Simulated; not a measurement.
GaAlNH: results and run times by method

GaAlNH has 4 atoms, and is taken here with a charge of +1 and with spin multiplicity 4, which need not be its ground state. A run at the CCSDT(Q)/cc-pVDZ level (64 basis functions) finished in 4.2 min, on 1 thread of an Arm Neoverse N1.

Neighbour distances: Ga–Al 2.50 Å, Ga–N 1.75 Å, N–H 1.02 Å. Single points, run with an electronic-structure code. Settings: cc-pVDZ (64 functions). Each one ran with 1 thread of an Arm Neoverse N1.

Method    Energy (hartree)  Correlation energy (hartree)  Wall time  Notes
PBE       −2221.71445       –                             25 s       unrestricted
revPBE    −2222.00393       –                             30 s       unrestricted
r²SCAN    −2222.13824       –                             97 s       unrestricted; also forces
HF        −2219.84052       –                             23 s       unrestricted
B3LYP     −2222.27189       –                             20 s       unrestricted
r²SCAN0   −2222.10142       –                             1.7 min    unrestricted
ωB97M-V   −2222.06299       –                             72 s       unrestricted; also forces
B2PLYP    −2221.61673       –                             32 s       20 frozen orbitals; unrestricted
MP2       −2220.03394       −0.19343                      29 s       20 frozen orbitals; unrestricted; also forces
RPA@PBE   −2220.18424       −0.38773                      39 s       20 frozen orbitals; unrestricted
CCSD(T)   −2220.09615       −0.25563                      1.8 min    15 frozen orbitals; unrestricted
CCSDT(Q)  −2220.07671       −0.24322                      4.2 min    20 frozen orbitals; restricted open-shell

No ratio to PBE is drawn for the higher levels, because of different settings or searches for a lower state. The T1 diagnostic reaches 0.052, so coupled cluster is less dependable here than usual.

The CCSDT(Q) run was launched with:
    dft run in.yaml --threads 1 --pin off --events-out ev --progress --plain --max-ram 2393MiB

Times are wall-clock times, each measured once on a shared host, where other jobs can slow it. The program was a development build of December 2026, and later builds may differ in speed. Unless noted, its times include a search for a lower state from other starts. The results hold for the settings shown, and need not be converged.
